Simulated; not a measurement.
# InNH2OCl at 2 levels of theory: results, times and hardware

InNH2OCl (SMILES N[O][In+][Cl]) has 6 atoms, and is taken here with a charge of +1 and with spin multiplicity 3, which need not be its ground state. A run at the CCSD(T)/def2-TZVP level (161 basis functions) took 75 s, on 2 threads of an Intel Xeon 6975P-C (Granite Rapids).

Neighbour distances: In–Cl 2.33 Å, In–O 2.28 Å, N–O 1.26 Å, N–H 1.02 to 1.03 Å. Single points, run with an electronic-structure code. Settings: unrestricted; core potential. Each run used 2 threads of an Intel Xeon 6975P-C (Granite Rapids).

| Method | Basis | Energy (hartree) | Correlation energy (hartree) | Wall time | Notes |
| --- | --- | --- | --- | --- | --- |
| PBE0 | def2-TZVPD (197 functions) | −780.99726 | – | 5.4 s | also forces |
| CCSD(T) | def2-TZVP (161 functions) | −779.90037 | −0.89866 | 75 s | 11 frozen orbitals |

No cost ratio is given, since the runs differ in settings.

The CCSD(T)/def2-TZVP run was launched with `dft run input.yaml --threads 2 --pin off --max-ram 4350MiB --events-out events.jsonl --progress --plain --runs-dir runs`.

Times are wall-clock times, each measured once on a host shared with other jobs, which makes it rough. The program was a development build of December 2026, and later builds may differ in speed. Unless noted, its times include a search for a lower state from other starts. The results hold for the settings shown, and need not be converged.
